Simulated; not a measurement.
# Te2Se3 at 3 levels of theory: results, times and hardware

Te2Se3 has 5 atoms, and is taken here with a charge of +1 and with spin multiplicity 2. A run at the PBE0-D4/def2-TZVP level (244 basis functions) finished in 53 s, on 4 threads of an Intel Xeon at 2.5 GHz.

Neighbour distances: Te–Se 2.50 to 2.60 Å, Se–Se 2.53 Å. Single points, computed with an electronic-structure code. Settings: def2-TZVP (244 functions); unrestricted; no search from other starts; core potential. Each one ran with 4 threads of an Intel Xeon at 2.5 GHz.

| Method | Energy (hartree) | Wall time | Notes |
| --- | --- | --- | --- |
| PBE-D4 | −7739.49919 | 15 s | started from an earlier run |
| r²SCAN-D4 | −7740.73383 | 34 s | started from an earlier run |
| PBE0-D4 | −7739.73037 | 53 s |  |

No ratio to PBE-D4 is drawn for r²SCAN-D4 or PBE0-D4, because of different settings or a start from an earlier run.

The PBE0-D4 run was launched with `dft run in.yaml --threads 4 --pin off --events-out ev --progress --plain --max-ram 8704MiB`.

Each time is the wall time of a single run on a shared host, where other jobs can slow it. The times of the program are those of a development build of December 2026. Results belong to these settings; their convergence is not shown here.
